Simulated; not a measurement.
# C3H11GaGe: results and run times by method

C3H11GaGe (SMILES [CH3][GaH][CH](C)[GeH3]) has 16 atoms, and is taken here as neutral and with spin multiplicity 1. A run at the CCSD(T)/def2-SVP level (161 basis functions) finished in 60 s, on 2 threads of an Intel Xeon Platinum 8488C (Sapphire Rapids).

Neighbour distances include: Ge–C 1.98 Å, Ga–C 1.98 to 2.00 Å, C–C 1.54 Å, Ge–H 1.55 Å. Single points, computed with an electronic-structure code. Hardware for each run: 2 threads of an Intel Xeon Platinum 8488C (Sapphire Rapids).
- MP2 (def2-TZVPP, 343 functions; 21 frozen orbitals): 15 s; energy −4119.68434 hartree, correlation energy −1.03742 hartree
- CCSD(T) (def2-SVP, 161 functions; 21 frozen orbitals): 60 s; energy −4118.97797 hartree, correlation energy −0.97211 hartree

No cost ratio is given, since the runs differ in settings.

Another geometry was used too. Neighbour distances include: Ge–C 1.97 Å, Ga–C 2.03 to 2.06 Å, C–C 1.53 Å, Ge–H 1.50 to 1.51 Å. Single point, computed with an electronic-structure code. Settings: def2-SVP (161 functions); no search from other starts. r²SCAN-D4 took 2.8 s on 2 threads of an Intel Xeon Platinum 8488C (Sapphire Rapids). Result: energy −4122.08498 hartree, HOMO–LUMO gap 4.46 eV.

The CCSD(T)/def2-SVP run was launched with `dft run input.yaml --threads 2 --pin off --max-ram 5220MiB --events-out events.jsonl --progress --plain --runs-dir runs`.

Times are wall-clock times, each measured once on a host shared with other jobs, which makes it rough. The program was a development build of December 2026, and later builds may differ in speed. Unless noted, its times include a search for a lower state from other starts. Results belong to these settings; their convergence is not shown here.
